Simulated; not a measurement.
How long does CCSD(T) take for GeH3SO?

GeH3SO has 6 atoms, and is taken here with a charge of −1 and with spin multiplicity 1. A run at the CCSD(T)/def2-TZVPPD level (196 basis functions) took 1.9 min, on 2 threads of an Arm Neoverse V1. Every run below took under five minutes.

Neighbour distances: Ge–S 2.09 Å, Ge–O 1.66 Å, Ge–H 1.57 Å, H–H 0.75 Å. No bond of normal length joins GeHSO and H2, which come within 2.89 Å. Single points, computed with an electronic-structure code. Settings: def2-TZVPPD (196 functions). Each one ran with 2 threads of an Arm Neoverse V1.

Method     Energy (hartree)  Correlation energy (hartree)  HOMO–LUMO gap (eV)  Wall time  Notes
PBE-D4     −2551.77376       –                             –                   2.7 s
r²SCAN-D4  −2552.26016       –                             –                   6.5 s
B3LYP-D4   −2552.40905       –                             –                   4.7 s
PBE0-D4    −2551.84714       –                             5.33                4.0 s
ωB97M-V    −2552.16103       –                             –                   13 s
CCSD(T)    −2550.33758       −0.75991                      –                   1.9 min    15 frozen orbitals

On like hardware and at like settings, r²SCAN-D4 took about 2.5 times as long as PBE-D4, ωB97M-V about 4.9 times and CCSD(T) about 43 times.

The CCSD(T) run was launched with:
    dft run in.yaml --threads 2 --pin off --events-out ev --progress --plain --max-ram 4352MiB

Times are wall-clock times, each measured once on a host shared with other jobs, which makes it rough. The times of the program are those of a development build of December 2026. Unless noted, its times include a search for a lower state from other starts. The results hold for the settings shown, and need not be converged.
